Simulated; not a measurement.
# C4H8B2Cl2: results and run times by method

C4H8B2Cl2 (SMILES BC1CCC1B(Cl)Cl) has 16 atoms, and is taken here as neutral and with spin multiplicity 1. A run at the r²SCAN-D4/def2-SVP level (160 basis functions) finished in 2.8 s, on 4 threads of an Arm Neoverse V1. Every run below took under ten seconds.

Neighbour distances include: B–Cl 1.72 Å, C–C 1.53 to 1.57 Å, B–C 1.56 to 1.58 Å, C–H 1.09 to 1.10 Å. Single points, computed with an electronic-structure code. Each run used 4 threads of an Arm Neoverse V1.

| Method | Basis | Energy (hartree) | Wall time | Notes |
| --- | --- | --- | --- | --- |
| r²SCAN-D4 | def2-SVP (160 functions) | −1126.74888 | 2.8 s | no search from other starts |
| HF | STO-3G (56 functions) | −1112.26395 | 0.26 s |  |

No cost ratio is given, since the runs differ in settings.

The r²SCAN-D4/def2-SVP run was launched with `dft run input.yaml --threads 4 --pin off --max-ram 7830MiB --events-out events.jsonl --progress --plain --runs-dir runs`.

Times are wall-clock times, each measured once on a host shared with other jobs, which makes it rough. The times of the program are those of a development build of December 2026. Unless noted, its times include a search for a lower state from other starts. The results hold for the settings shown, and need not be converged.
